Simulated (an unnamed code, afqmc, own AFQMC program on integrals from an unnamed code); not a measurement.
HfGe at 14 levels of theory: results, times and hardware

HfGe has 2 atoms, and is taken here with a charge of +1 and with spin multiplicity 2. A run at the CCSD(T)/def2-QZVPP level (170 basis functions) needed 70 s in the unnamed code, on one NVIDIA H100 GPU and 2 threads of an AMD EPYC 7R13 (Zen 3).

Neighbour distances: Hf–Ge 2.46 Å. Single points, run with the unnamed code. Settings: core potential.

Method    Basis                       Energy (hartree)  Correlation energy (hartree)  Wall time  Hardware                                            Notes
BLYP      def2-SVP (64 functions)     −2124.40748       –                             30 s       1 thread, Intel Xeon 6975P-C (Granite Rapids)       unrestricted
PBE       def2-SVP (64 functions)     −2124.06051       –                             30 s       1 thread, Intel Xeon 6975P-C (Granite Rapids)       unrestricted
r²SCAN    def2-SVP (64 functions)     −2124.35812       –                             97 s       1 thread, Intel Xeon 6975P-C (Granite Rapids)       unrestricted
HF        def2-SVP (64 functions)     −2122.22514       –                             19 s       1 thread, Intel Xeon 6975P-C (Granite Rapids)       unrestricted
HSE06     def2-SVP (64 functions)     −2124.06978       –                             54 s       1 thread, Intel Xeon 6975P-C (Granite Rapids)       unrestricted
PBE0      def2-SVP (64 functions)     −2124.06889       –                             33 s       1 thread, Intel Xeon 6975P-C (Granite Rapids)       unrestricted
ωB97M-V   def2-SVP (64 functions)     −2124.14626       –                             2.6 min    1 thread, Intel Xeon 6975P-C (Granite Rapids)       unrestricted
B2PLYP    def2-SVP (64 functions)     −2123.75689       –                             52 s       1 thread, Intel Xeon 6975P-C (Granite Rapids)       18 frozen orbitals; unrestricted
RPA@PBE   def2-SVP (64 functions)     −2122.42608       −0.25876                      35 s       1 thread, Intel Xeon 6975P-C (Granite Rapids)       18 frozen orbitals; unrestricted
CCSD(T)   def2-SVP (64 functions)     −2122.35777       −0.17500                      1.9 min    1 thread, Intel Xeon 6975P-C (Granite Rapids)       18 frozen orbitals; restricted open-shell
CCSD(T)   def2-QZVPP (170 functions)  −2122.70765       −0.20485                      70 s       1 × NVIDIA H100 + 2 threads, AMD EPYC 7R13 (Zen 3)  18 frozen orbitals; restricted open-shell
CCSDT(Q)  def2-SVP (64 functions)     −2122.36155       −0.17878                      2.4 min    1 thread, Intel Xeon 6975P-C (Granite Rapids)       18 frozen orbitals; restricted open-shell

No ratio to PBE/def2-SVP is drawn for the higher levels, because of different hardware or settings or searches for a lower state. ⟨S²⟩ of the unrestricted determinant reaches 2.69, against 0.75 for a pure spin state. CCSDT(Q)/def2-SVP lies 3.78 millihartree below CCSD(T)/def2-SVP. The T1 diagnostic reaches 0.055, so coupled cluster is less dependable here than usual.

Another geometry was used too. Neighbour distances: Hf–Ge 2.37 Å. Single point, run with afqmc (an in-house AFQMC program). Settings: def2-SVP (64 functions); unrestricted; 7 correlated electrons; integrals made beforehand. AFQMC/HF (phaseless, with the HF trial state; statistical error 2.53 millihartree) result: energy −2122.33173 hartree.

Another geometry was used too. Neighbour distances: Hf–Ge 2.38 Å. The geometry need not be a minimum. Single points, run with the unnamed code. Settings: def2-TZVPP (104 functions); core potential. Each one ran with one NVIDIA H100 GPU and 2 threads of an AMD EPYC 7R13 (Zen 3).

Method         Energy (hartree)  Wall time  Notes
PBE            −2124.32598       11 s       unrestricted
MRCISD+Q(3,3)  −2122.65003       11 s       frozen core; restricted open-shell

No cost ratio is given, since the runs differ in settings. ⟨S²⟩ of the unrestricted determinant reaches 1.13, against 0.75 for a pure spin state.

Another geometry was used too. Neighbour distances: Hf–Ge 2.58 Å. Single points, run with the unnamed code. Settings: def2-SVP (64 functions); unrestricted; core potential. Hardware for each run: 1 thread of an Arm Neoverse V1.

Method  Energy (hartree)  Correlation energy (hartree)  Wall time  Notes
PBE     −2124.06317       –                             73 s
MP2     −2122.31237       −0.07955                      30 s       18 frozen orbitals

No ratio is drawn from the two times, because of searches for a lower state. ⟨S²⟩ of the unrestricted determinant reaches 2.66, against 0.75 for a pure spin state.

The CCSD(T)/def2-QZVPP run was launched with:
    dft run in.yaml --threads 2 --pin off --events-out ev --progress --plain --max-ram 15360MiB --backend cuda --devices 0, --max-vram 18GiB

Each time is the wall time of a single run on a shared host, where other jobs can slow it. Other jobs may have used the GPU too. The times of the unnamed code are those of a development build of December 2026. Unless noted, its times include a search for a lower state from other starts. Results belong to these settings; their convergence is not shown here.
